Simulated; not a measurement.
# How long does CCSD(T) take for CH5MoNO2S?

CH5MoNO2S has 11 atoms, and is taken here as neutral and with spin multiplicity 3, which need not be its ground state. A run at the CCSD(T)/def2-SVP level (130 basis functions) finished in 5.2 min, on 2 threads of an Arm Neoverse V1. Every run below took under ten minutes.

Neighbour distances include: Mo–S 2.36 Å, Mo–O 1.67 to 1.86 Å, Mo–N 1.92 Å, C–O 1.40 Å. Single points, computed with an electronic-structure code. Settings: unrestricted; core potential. Hardware for each run: 2 threads of an Arm Neoverse V1.

| Method | Basis | Energy (hartree) | Correlation energy (hartree) | Wall time | Notes |
| --- | --- | --- | --- | --- | --- |
| MP2 | def2-TZVPP (292 functions) | −711.75804 | −1.56654 | 2.5 min | 9 frozen orbitals |
| CCSD(T) | def2-SVP (130 functions) | −710.96291 | −1.24062 | 5.2 min | 9 frozen orbitals |

No cost ratio is given, since the runs differ in settings.

Another geometry was used too. Neighbour distances include: Mo–S 2.12 Å, Mo–O 1.67 to 1.85 Å, Mo–N 1.92 Å, C–O 1.40 Å. Single point, run with an electronic-structure code. Settings: def2-SVPD (187 functions); unrestricted; core potential. PBE0 took 46 s on 2 threads of an Arm Neoverse V1. Result: energy −712.03539 hartree.

Another geometry was used too. Neighbour distances include: Mo–S 2.38 Å, Mo–O 1.64 to 1.73 Å, Mo–N 1.97 Å, C–O 1.38 Å. Single point, computed with an electronic-structure code. Settings: def2-SVP (130 functions); unrestricted; no search from other starts; core potential. r²SCAN-D4 took 11 s on 2 threads of an Arm Neoverse V1. Result: energy −712.33920 hartree.

The CCSD(T)/def2-SVP run was launched with `dft run input.yaml --threads 2 --pin off --max-ram 6090MiB --events-out events.jsonl --progress --plain --runs-dir runs`.

Each time is the wall time of a single run on a host shared with other jobs, which makes it rough. The times of the program are those of a development build of December 2026. Unless noted, its times include a search for a lower state from other starts. Results belong to these settings; their convergence is not shown here.
